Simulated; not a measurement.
# How long does CCSD(T) take for CH3SeSi?

CH3SeSi (SMILES C1[SiH-][Se]1) has 6 atoms, and is taken here with a charge of −1 and with spin multiplicity 1. A run at the CCSD(T)/def2-SVPD level (109 basis functions) needed 8.7 s, on 2 threads of an Arm Neoverse V1.

Neighbour distances include: Si–Se 2.47 Å, C–Se 2.02 Å, Si–C 1.93 Å, Si–H 1.55 Å. Single points, computed with an electronic-structure code. Each run used 2 threads of an Arm Neoverse V1.
- MP2 (def2-TZVPPD, 193 functions; 15 frozen orbitals): 3.9 s; energy −2728.99012 hartree, correlation energy −0.57625 hartree
- CCSD(T) (def2-SVPD, 109 functions; 15 frozen orbitals): 8.7 s; energy −2728.52044 hartree, correlation energy −0.54511 hartree

No ratio is drawn from the two times, since the runs differ in settings.

Another geometry was used too. Neighbour distances include: Si–Se 2.46 Å, C–Se 1.98 Å, Si–C 1.89 Å, Si–H 1.50 Å. Single point, run with an electronic-structure code. Settings: def2-SVPD (109 functions); no search from other starts. r²SCAN-D4 took 1.9 s on 2 threads of an Arm Neoverse V1. Result: energy −2730.51789 hartree.

The CCSD(T)/def2-SVPD run was launched with `dft run input.yaml --threads 2 --pin off --max-ram 4350MiB --events-out events.jsonl --progress --plain --runs-dir runs`.

Times are wall-clock times, each measured once on a shared host, where other jobs can slow it. The program was a development build of December 2026, and later builds may differ in speed. Unless noted, its times include a search for a lower state from other starts. Results belong to these settings; their convergence is not shown here.
